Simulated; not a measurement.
Timings for Si2N4: PBE, CCSD(T) and more

Si2N4 has 6 atoms, and is taken here as neutral and with spin multiplicity 1. A run at the CCSD(T)/def2-TZVPP level (208 basis functions) needed 1.7 min, on 2 threads of an Arm Neoverse V2, building on an earlier run.

Neighbour distances: Si–N 1.66 to 2.07 Å, N–N 1.18 Å. Single points, computed with an electronic-structure code. Settings: no search from other starts. Each one ran with 2 threads of an Arm Neoverse V2.

Method     Basis                       Energy (hartree)  Correlation energy (hartree)  HOMO–LUMO gap (eV)  Dipole (D)  Wall time  Notes
LDA        def2-TZVP (198 functions)   −794.05041        –                             2.88                –           1.5 s      started from an earlier run
PBE-D4     def2-TZVP (198 functions)   −797.55318        –                             2.94                –           2.5 s      started from an earlier run
B97M-V     def2-TZVP (198 functions)   −797.87222        –                             3.39                –           9.5 s      started from an earlier run
r²SCAN-D4  def2-TZVP (198 functions)   −797.89345        –                             3.20                0.32        6.0 s      started from an earlier run; also forces
HF         STO-3G (38 functions)       −786.03501        –                             11.49               –           0.15 s
B3LYP-D4   def2-TZVP (198 functions)   −798.10499        –                             4.43                –           3.5 s      started from an earlier run
HSE06-D4   def2-TZVP (198 functions)   −797.54697        –                             3.99                –           3.9 s      started from an earlier run
PBE0-D4    def2-TZVP (198 functions)   −797.56922        –                             4.76                –           3.8 s      started from an earlier run
B2PLYP     def2-TZVP (198 functions)   −797.67282        –                             –                   –           7.0 s      14 frozen orbitals; started from an earlier run
MP2        def2-TZVP (198 functions)   −796.70131        −1.02344                      –                   –           3.2 s      14 frozen orbitals; started from an earlier run
RPA@PBE    def2-TZVP (198 functions)   −797.13603        −1.53166                      –                   –           6.0 s      14 frozen orbitals; started from an earlier run
CCSD(T)    def2-TZVPP (208 functions)  −796.74645        −1.06833                      –                   –           1.7 min    14 frozen orbitals; started from an earlier run

No ratio to PBE-D4/def2-TZVP is drawn for the higher levels, because of different settings or a start from an earlier run.

The CCSD(T)/def2-TZVPP run was launched with:
    dft run in.yaml --threads 2 --pin off --events-out ev --progress --plain --max-ram 4352MiB

Each time is the wall time of a single run on a host shared with other jobs, which makes it rough. The program was a development build of December 2026, and later builds may differ in speed. Results belong to these settings; their convergence is not shown here.
